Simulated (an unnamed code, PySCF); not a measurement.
# C6H11B: results and run times by method

C6H11B (SMILES BC(=CC)C(=C)C) has 18 atoms, and is taken here as neutral and with spin multiplicity 1. An NMR calculation at the PBE0/pcSseg-1 level (174 basis functions) finished in 22 s in PySCF, on 1 thread of an Arm Neoverse V2.

Neighbour distances: C–C 1.33 to 1.50 Å, B–C 1.55 Å, C–H 1.08 to 1.09 Å, B–H 1.17 Å. NMR calculations with field gradients and a triplet excitation, run with PySCF 2.14.0 (with in-house routines). Settings: density fitting. Each run used 1 thread of an Arm Neoverse V2.
- revPBE (STO-3G, 46 functions): 7.4 s; mean C shielding 146.9 ppm, mean H shielding 29.30 ppm, HOMO–LUMO gap 3.59 eV
- PBE0 (pcSseg-1, 174 functions): 22 s; mean C shielding 80.1 ppm, mean H shielding 27.65 ppm, HOMO–LUMO gap 4.88 eV

No ratio is drawn from the two times, since the runs differ in settings.

Neighbour distances: C–C 1.33 to 1.50 Å, B–C 1.55 Å, C–H 1.08 to 1.09 Å, B–H 1.17 Å. Single point, run with the unnamed code. Settings: def2-SVP (153 functions); no search from other starts; r²SCAN-D4 on 4 threads of an Arm Neoverse V1. Result: energy −259.68541 hartree.

The r²SCAN-D4/def2-SVP run was launched with `dft run input.yaml --threads 4 --pin off --max-ram 7830MiB --events-out events.jsonl --progress --plain --runs-dir runs`.

Each time is the wall time of a single run on a shared host, where other jobs can slow it. Results belong to these settings; their convergence is not shown here.
